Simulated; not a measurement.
# How long does CCSD(T) take for CH7GaOSi?

CH7GaOSi has 11 atoms, and is taken here as neutral and with spin multiplicity 1. A run at the CCSD(T)/def2-TZVPP level (250 basis functions) needed 3.6 min, on 4 threads of an Arm Neoverse V1. Every run below took under five minutes.

Neighbour distances include: Ga–O 1.83 Å, Si–C 1.86 Å, Si–H 1.49 to 1.50 Å, O–H 0.96 Å. No bond of normal length joins CH6Si and GaHO, which come within 2.55 Å. Single points, computed with an electronic-structure code. Each one ran with 4 threads of an Arm Neoverse V1.

| Method | Basis | Energy (hartree) | Correlation energy (hartree) | HOMO–LUMO gap (eV) | Dipole (D) | Wall time | Notes |
| --- | --- | --- | --- | --- | --- | --- | --- |
| BLYP-D4 | def2-TZVPP (250 functions) | −2332.03103 | – | 4.05 | – | 2.6 s |  |
| revPBE-D4 | def2-TZVPP (250 functions) | −2331.76556 | – | 4.07 | – | 2.6 s |  |
| B97M-V | def2-TZVPP (250 functions) | −2331.51379 | – | 4.28 | – | 12 s |  |
| r²SCAN-D4 | def2-TZVPP (250 functions) | −2331.87681 | – | 4.48 | 1.36 | 6.0 s | also forces |
| HSE06-D4 | def2-TZVPP (250 functions) | −2331.46009 | – | 5.06 | – | 4.5 s |  |
| LC-ωPBE | def2-TZVPP (250 functions) | −2331.56378 | – | 10.32 | – | 3.6 s |  |
| PBE0-D4 | def2-TZVPP (250 functions) | −2331.47419 | – | 5.82 | – | 4.0 s |  |
| PBE-QIDH | def2-TZVPP (250 functions) | −2331.02655 | – | – | – | 7.5 s | 16 frozen orbitals |
| MP2 | def2-QZVPP (483 functions) | −2330.20112 | −1.06211 | – | – | 29 s | 16 frozen orbitals |
| RPA@PBE | def2-TZVPP (250 functions) | −2330.30519 | −1.28829 | – | – | 9.0 s | 16 frozen orbitals |
| CCSD(T) | def2-TZVPP (250 functions) | −2329.92441 | −0.84045 | – | – | 3.6 min | 16 frozen orbitals |

On like hardware and at like settings, PBE-QIDH/def2-TZVPP took about 2.9 times as long as BLYP-D4/def2-TZVPP, RPA@PBE/def2-TZVPP about 3.5 times and CCSD(T)/def2-TZVPP about 84 times. No ratio to BLYP-D4/def2-TZVPP is drawn for r²SCAN-D4/def2-TZVPP or MP2/def2-QZVPP, since the runs differ in settings.

The CCSD(T)/def2-TZVPP run was launched with `dft run in.yaml --threads 4 --pin off --events-out ev --progress --plain --max-ram 10444MiB`.

Times are wall-clock times, each measured once on a host shared with other jobs, which makes it rough. The program was a development build of December 2026, and later builds may differ in speed. Unless noted, its times include a search for a lower state from other starts. Results belong to these settings; their convergence is not shown here.
